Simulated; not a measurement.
# ZnGa2Te4: results and run times by method

The system is a crystal of composition ZnGa2Te4. A relaxation of cell and atoms at the r²SCAN+rVV10 level (7 atoms, 6×6×6 k mesh) took 3.4 min, on 2 threads of an AMD EPYC 7R13 (Zen 3).

Starting cell: 7 atoms, space group I-42m, edges of 7.265 Å, angles of 132.2°, 132.2° and 69.9°, 29.45 Å³ per atom. Relaxation of cell and atoms, run with an electronic-structure code. Further output: fields on a grid. Settings: plane waves to 500 eV with PAW; a 6×6×6 k mesh; no spin polarisation. r²SCAN+rVV10 took 3.4 min on 2 threads of an AMD EPYC 7R13 (Zen 3). Result: relaxed volume 29.93 Å³/atom, gap 0.88 eV.

Starting cell: 7 atoms, space group I-42m, edges of 7.489 Å, angles of 133.7°, 133.7° and 67.5°, 30.80 Å³ per atom. Relaxation of cell and atoms, computed with an electronic-structure code. Settings: plane waves to 420 eV with PAW; a 6×6×6 k mesh; no spin polarisation. PBEsol took 80 s on 2 threads of an AMD EPYC 7R13 (Zen 3). Result: relaxed volume 29.45 Å³/atom, gap 0.45 eV.

The r²SCAN+rVV10 run was launched with `dft run input.yaml --threads 2 --pin off --max-ram 29491MiB --backend cpu --events-out ev --progress --plain --runs-dir out`.

Times are wall-clock times, each measured once on a host shared with other jobs, which makes it rough. The times of the program are those of a development build of December 2026. Gaps are read on the k mesh, which can miss the band edges. The results hold for the settings shown, and need not be converged.
